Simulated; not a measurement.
C6H6BOP at 2 levels of theory: results, times and hardware

C6H6BOP (SMILES Bc1ccpcc1C=O) has 15 atoms, and is taken here as neutral and with spin multiplicity 1. A run at the r²SCAN-D4/def2-SVP level (160 basis functions) took 4.2 s, on 2 threads of an Arm Neoverse V2. Every run below took under ten seconds.

Neighbour distances include: C–P 1.73 to 1.74 Å, C–O 1.20 Å, C–C 1.38 to 1.46 Å, B–C 1.57 Å. Single points, computed with an electronic-structure code. Each run used 2 threads of an Arm Neoverse V2.

Method     Basis                     Energy (hartree)  HOMO–LUMO gap (eV)  Wall time  Notes
r²SCAN-D4  def2-SVP (160 functions)  −673.05892        3.49                4.2 s      no search from other starts
HF         STO-3G (55 functions)     −662.96934        –                   0.36 s

No cost ratio is given, since the runs differ in settings.

The r²SCAN-D4/def2-SVP run was launched with:
    dft run input.yaml --threads 2 --pin off --max-ram 5220MiB --events-out events.jsonl --progress --plain --runs-dir runs

Each time is the wall time of a single run on a shared host, where other jobs can slow it. The times of the program are those of a development build of December 2026. Unless noted, its times include a search for a lower state from other starts. Results belong to these settings; their convergence is not shown here.
